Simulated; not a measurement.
# How long does CCSD(T) take for ZrHOBr3?

ZrHOBr3 has 6 atoms, and is taken here as neutral and with spin multiplicity 3, which need not be its ground state. A run at the CCSD(T)/def2-SVP level (146 basis functions) needed 10 min, on 2 threads of an Arm Neoverse V1.

Neighbour distances: Zr–Br 2.51 to 2.70 Å, Br–Br 2.86 Å, Zr–O 1.89 Å, O–H 0.96 Å. Single points, run with an electronic-structure code. Settings: unrestricted; core potential. Hardware for each run: 2 threads of an Arm Neoverse V1.
- MP2 (def2-TZVPP, 245 functions; 28 frozen orbitals): 2.1 min; energy −7840.86087 hartree, correlation energy −1.37920 hartree
- CCSD(T) (def2-SVP, 146 functions; 28 frozen orbitals): 10 min; energy −7839.55812 hartree, correlation energy −1.13021 hartree

No cost ratio is given, since the runs differ in settings.

The CCSD(T)/def2-SVP run was launched with `dft run input.yaml --threads 2 --pin off --max-ram 6090MiB --events-out events.jsonl --progress --plain --runs-dir runs`.

Times are wall-clock times, each measured once on a host shared with other jobs, which makes it rough. The times of the program are those of a development build of December 2026. Unless noted, its times include a search for a lower state from other starts. Results belong to these settings; their convergence is not shown here.
